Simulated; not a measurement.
Timings for Pb2Te2: PBE, CCSD(T) and more

Pb2Te2 has 4 atoms, and is taken here as neutral and with spin multiplicity 1. A run at the CCSD(T)/def2-SVPD level (134 basis functions) finished in 21 s, on 4 threads of an Arm Neoverse V1, building on an earlier run. Every run below took under a minute.

Neighbour distances: Pb–Pb 3.21 Å, Pb–Te 2.98 Å. Single points, run with an electronic-structure code. Settings: no search from other starts; core potential. Each run used 4 threads of an Arm Neoverse V1.

Method     Basis                       Energy (hartree)  Correlation energy (hartree)  HOMO–LUMO gap (eV)  Wall time  Notes
PBE-D4     def2-TZVPD (230 functions)  −922.04301        –                             0.76                3.9 s      started from an earlier run
r²SCAN-D4  def2-TZVPD (230 functions)  −922.36586        –                             0.93                8.0 s      started from an earlier run
PBE0-D4    def2-TZVPD (230 functions)  −922.00189        –                             2.07                7.0 s
CCSD(T)    def2-SVPD (134 functions)   −918.28887        −0.49070                      –                   21 s       16 frozen orbitals; started from an earlier run

No ratio to PBE-D4/def2-TZVPD is drawn for r²SCAN-D4/def2-TZVPD, PBE0-D4/def2-TZVPD or CCSD(T)/def2-SVPD, because of different settings or a start from an earlier run.

The CCSD(T)/def2-SVPD run was launched with:
    dft run in.yaml --threads 4 --pin off --events-out ev --progress --plain --max-ram 4787MiB

Times are wall-clock times, each measured once on a host shared with other jobs, which makes it rough. The times of the program are those of a development build of December 2026. The results hold for the settings shown, and need not be converged.
